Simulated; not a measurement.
# What PBE and r²SCAN cost for In4S3

The system is a crystal of composition In4S3. A run at the r²SCAN level (7 atoms, 12×12×4 k mesh) took 43 s, on 1 thread of an Intel Xeon 6975P-C (Granite Rapids). Every run below took under a minute.

Cell: 7 atoms, space group P-6m2, edges of 3.900, 3.900 and 16.469 Å, angles of 90°, 90° and 120°, 30.99 Å³ per atom. Single points with forces and stress, computed with an electronic-structure code. Settings: no spin polarisation. Each one ran with 1 thread of an Intel Xeon 6975P-C (Granite Rapids).

| Method | Basis | k mesh | Gap (eV) | Pressure (GPa) | Largest force (eV/Å) | Wall time |
| --- | --- | --- | --- | --- | --- | --- |
| PBE | PAW, 420 eV | 6×6×2 | none | 0.0 | 0.007 | 5.3 s |
| r²SCAN | PAW, 500 eV | 12×12×4 | 0.37 | −1.3 | 0.220 | 43 s |

No ratio is drawn from the two times, since the runs differ in settings.

The r²SCAN run was launched with `dft run input.yaml --threads 1 --pin off --max-ram 2560MiB --backend cpu --events-out ev --progress --plain --runs-dir out`.

Each time is the wall time of a single run on a host shared with other jobs, which makes it rough. The times of the program are those of a development build of December 2026. Gaps are read on the k mesh, which can miss the band edges. Results belong to these settings; their convergence is not shown here.
